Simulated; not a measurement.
# The cost of calculations on Zn16Se3S13

The system is a periodic cell of composition Zn16Se3S13. A run at the r²SCAN level (64 atoms, 1×1×1 shifted k mesh) took 6.1 s, on one NVIDIA GB300 GPU and 8 threads of an Arm Neoverse V2. Every run below took under ten seconds.

Cell: 64 atoms, space group P1, edges of 10.816 Å, angles of 90°, 19.77 Å³ per atom. Single point with forces, populations and analysis of states, computed with an electronic-structure code. Settings: plane waves to 500 eV with PAW; a 1×1×1 shifted k mesh; no spin polarisation; symmetry off. r²SCAN took 6.1 s on one NVIDIA GB300 GPU and 8 threads of an Arm Neoverse V2. Result: gap 3.51 eV, largest force 0.020 eV/Å.

Starting cell: 64 atoms, space group P1, edges of 10.818 Å, angles of 90°, 19.78 Å³ per atom. Relaxation of the atoms and part of the cell, computed with an electronic-structure code. Further output: populations. Settings: plane waves to 420 eV with PAW; a 1×1×1 shifted k mesh; no spin polarisation; symmetry off. PBEsol took 8.2 s on one NVIDIA GB300 GPU and 8 threads of an Arm Neoverse V2. Result: relaxed volume 19.77 Å³/atom, gap 2.87 eV.

The r²SCAN run was launched with `dft run in.yaml --threads 8 --pin off --max-ram 118750MiB --runs-dir r --events-out ev --progress --plain --backend cuda --devices 0,`.

Times are wall-clock times, each measured once on a shared host, where other jobs can slow it. Other jobs may have used the GPU too. The times of the program are those of a development build of December 2026. Gaps are read on the k mesh, which can miss the band edges. Results belong to these settings; their convergence is not shown here.
